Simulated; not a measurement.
# VIn31O48 at 2 levels of theory: results, times and hardware

The system is a supercell of composition VIn31O48. A run at the HSE06 level (80 atoms, 1×1×1 shifted k mesh) took 96 s, on one NVIDIA H100 GPU and 4 threads of an AMD EPYC 7R13 (Zen 3). Every run below took under five minutes.

Cell: 80 atoms, edges of 10.161 Å, angles of 90°, 13.12 Å³ per atom. Single points with forces, populations and analysis of states, computed with an electronic-structure code. Settings: a 1×1×1 shifted k mesh; no spin polarisation; symmetry off. Hardware for each run: one NVIDIA H100 GPU and 4 threads of an AMD EPYC 7R13 (Zen 3).
- r²SCAN (plane waves to 500 eV with PAW): 6.9 s; gap 0.09 eV, largest force 0.478 eV/Å
- HSE06 (plane waves to 420 eV with PAW): 96 s; gap 0.30 eV, largest force 0.793 eV/Å

No cost ratio is given, since the runs differ in settings. At one k point in this cell, the results of HSE06 may be off.

The HSE06 run was launched with `dft run in.yaml --threads 4 --pin off --max-ram 42750MiB --runs-dir r --events-out ev --progress --plain --backend cuda --devices 0, --max-vram 37GiB`.

Each time is the wall time of a single run on a shared host, where other jobs can slow it. Other jobs may have used the GPU too. The times of the program are those of a development build of December 2026. Gaps lie between the cell's highest filled and lowest empty level on the k mesh. Results belong to these settings; their convergence is not shown here.
